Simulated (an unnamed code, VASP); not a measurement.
# AuSi24 at 2 levels of theory: results, times and hardware

The system is a supercell of composition AuSi24. A run at the HSE06 level (25 atoms, 1×1×1 shifted k mesh) took 20 min in VASP, with 1 MPI rank on an Intel Xeon Platinum 8259CL (Cascade Lake).

Cell: 25 atoms, edges of 7.683, 7.683 and 11.525 Å, angles of 60°, 19.24 Å³ per atom. Single point with forces, stress and populations, computed with VASP 6.6.1. Settings: plane waves to 400 eV with PAW (Au, Si); a 1×1×1 shifted k mesh; spin-polarised; symmetry off. HSE06 (PRECFOCK = Fast) took 20 min with 1 MPI rank on an Intel Xeon Platinum 8259CL (Cascade Lake). Result: pressure 3.6 GPa, largest force 0.169 eV/Å, net moment 0.99 μB.

The time of HSE06 includes a first step with PBE, which took 4.6 min.

Starting cell: 25 atoms, edges of 7.683, 7.683 and 11.525 Å, angles of 60°, 19.24 Å³ per atom. Its atoms' positions may differ from those above. Relaxation of the atoms, computed with the unnamed code. Further output: populations. Settings: plane waves to 420 eV with PAW; a 1×1×1 shifted k mesh; spin-polarised; symmetry off; PBEsol. Result: gap 0.14 eV, net moment 1.00 μB.

Each step of the HSE06 run was launched with `mpirun -np 1 vasp_std > vasp.out`.

Each time is the wall time of a single run on a host shared with other jobs, which makes it rough. Gaps lie between the cell's highest filled and lowest empty level on the k mesh. The 1×1×1 mesh is coarse, and a denser one would cost more. The results hold for the settings shown, and need not be converged.
